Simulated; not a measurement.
# CuGa16As16 at 4 levels of theory: results, times and hardware

The system is a supercell of composition CuGa16As16. A run at the HSE06 level (33 atoms, 1×1×1 shifted k mesh) finished in 5.0 min, on 8 threads of an Intel Xeon Platinum 8259CL (Cascade Lake).

Cell: 33 atoms, edges of 9.812 Å, angles of 109.5°, 22.04 Å³ per atom. Single points with forces, run with an electronic-structure code. Settings: spin-polarised; total moment held. Each run used 8 threads of an Intel Xeon Platinum 8259CL (Cascade Lake).
- LDA (plane waves to 420 eV with PAW (an earlier set); 1×1×1 shifted mesh): 17 s; gap 0.07 eV, largest force 0.163 eV/Å, net moment 1.00 μB
- PBE (plane waves to 420 eV with PAW (an earlier set); 2×2×2 shifted mesh): 38 s; no gap, largest force 0.126 eV/Å, net moment 1.00 μB
- r²SCAN (plane waves to 500 eV with PAW (an earlier set); 1×1×1 shifted mesh): 30 s; gap 0.24 eV, largest force 0.094 eV/Å, net moment 1.00 μB
- HSE06 (plane waves to 420 eV with PAW (an earlier set); 1×1×1 shifted mesh): 5.0 min; largest force 0.019 eV/Å

No ratio to PBE is drawn for r²SCAN or HSE06, since the runs differ in settings. At one k point in this cell, the results of HSE06 may be off.

The HSE06 run was launched with `dft run input.yaml --threads 8 --pin off --max-ram 18841MiB --backend cpu --events-out ev --progress --plain --runs-dir out`.

Each time is the wall time of a single run on a shared host, where other jobs can slow it. The program was a development build of December 2026, and later builds may differ in speed. With spin, its times can include a search for a lower state. Gaps lie between the cell's highest filled and lowest empty level on the k mesh. The 1×1×1 mesh is coarse, and a denser one would cost more. The results hold for the settings shown, and need not be converged.
